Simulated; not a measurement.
# C8H16 at 8 levels of theory: results, times and hardware

C8H16 has 24 atoms, and is taken here with a charge of +1 and with spin multiplicity 2. A run at the CCSD(T)/def2-TZVPP level (472 basis functions) took 6.0 min, on one NVIDIA H100 GPU and 4 threads of an AMD EPYC 7R13 (Zen 3). Every run below took under ten minutes.

Neighbour distances: C–C 1.51 to 1.54 Å, C–H 1.09 to 1.10 Å. Single points, computed with an electronic-structure code. Settings: unrestricted. Each run used one NVIDIA H100 GPU and 4 threads of an AMD EPYC 7R13 (Zen 3).

| Method | Basis | Energy (hartree) | Correlation energy (hartree) | Wall time | Notes |
| --- | --- | --- | --- | --- | --- |
| PBE-D4 | def2-TZVPP (472 functions) | −313.81999 | – | 25 s |  |
| r²SCAN-D4 | def2-TZVPP (472 functions) | −314.05359 | – | 23 s |  |
| B3LYP-D4 | def2-TZVPP (472 functions) | −314.27991 | – | 26 s |  |
| PBE0-D4 | def2-TZVPP (472 functions) | −313.86563 | – | 29 s |  |
| ωB97M-V | def2-TZVPP (472 functions) | −314.04905 | – | 35 s |  |
| B2PLYP | def2-TZVPP (472 functions) | −313.92324 | – | 15 s | 8 frozen orbitals |
| MP2 | def2-QZVPP (936 functions) | −313.47590 | −1.44464 | 54 s | 8 frozen orbitals |
| CCSD(T) | def2-TZVPP (472 functions) | −313.52548 | −1.50892 | 6.0 min | 8 frozen orbitals |

No ratio to PBE-D4/def2-TZVPP is drawn for the higher levels, because of different settings or searches for a lower state.

The CCSD(T)/def2-TZVPP run was launched with `dft run in.yaml --threads 4 --pin off --events-out ev --progress --plain --max-ram 66560MiB --backend cuda --devices 0, --max-vram 37GiB`.

Each time is the wall time of a single run on a host shared with other jobs, which makes it rough. Other jobs may have used the GPU too. The times of the program are those of a development build of December 2026. Unless noted, its times include a search for a lower state from other starts. The results hold for the settings shown, and need not be converged.
